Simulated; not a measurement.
# The cost of calculations on Mn2O

Mn2O has 3 atoms, and is taken here with a charge of +1 and with spin multiplicity 4, which need not be its ground state. A run at the CCSD(T)/def2-TZVP level (121 basis functions) finished in 3.0 min, on 4 threads of an Intel Xeon at 2.5 GHz, building on an earlier run.

Neighbour distances: Mn–O 1.69 to 1.93 Å. Single points, run with an electronic-structure code. Settings: unrestricted; no search from other starts. Each one ran with 4 threads of an Intel Xeon at 2.5 GHz.

| Method | Basis | Energy (hartree) | Correlation energy (hartree) | Wall time | Notes |
| --- | --- | --- | --- | --- | --- |
| PBE-D4 | def2-TZVP (121 functions) | −2376.45122 | – | 36 s | started from an earlier run |
| B97M-V | def2-TZVP (121 functions) | −2376.43240 | – | 69 s | started from an earlier run |
| r²SCAN-D4 | def2-TZVP (121 functions) | −2376.92417 | – | 44 s | started from an earlier run |
| HF | 6-31G (63 functions) | −2373.92376 | – | 7.0 s |  |
| B3LYP-D4 | def2-TZVP (121 functions) | −2377.04390 | – | 25 s | started from an earlier run |
| CAM-B3LYP-D4 | def2-TZVP (121 functions) | −2377.07828 | – | 18 s | started from an earlier run |
| HSE06-D4 | def2-TZVP (121 functions) | −2376.46506 | – | 25 s | started from an earlier run |
| B2PLYP | def2-TZVP (121 functions) | −2376.53904 | – | 29 s | 11 frozen orbitals; started from an earlier run |
| RPA@PBE | def2-TZVP (121 functions) | −2375.65289 | −1.56454 | 36 s | 11 frozen orbitals; started from an earlier run |
| CCSD(T) | def2-TZVP (121 functions) | −2375.32165 | −1.01863 | 3.0 min | 11 frozen orbitals; started from an earlier run |

No ratio to PBE-D4/def2-TZVP is drawn for the higher levels, because of different settings or a start from an earlier run. ⟨S²⟩ of the unrestricted determinant reaches 7.75, against 3.75 for a pure spin state.

The CCSD(T)/def2-TZVP run was launched with `dft run in.yaml --threads 4 --pin off --events-out ev --progress --plain --max-ram 3916MiB`.

Times are wall-clock times, each measured once on a shared host, where other jobs can slow it. The program was a development build of December 2026, and later builds may differ in speed. The results hold for the settings shown, and need not be converged.
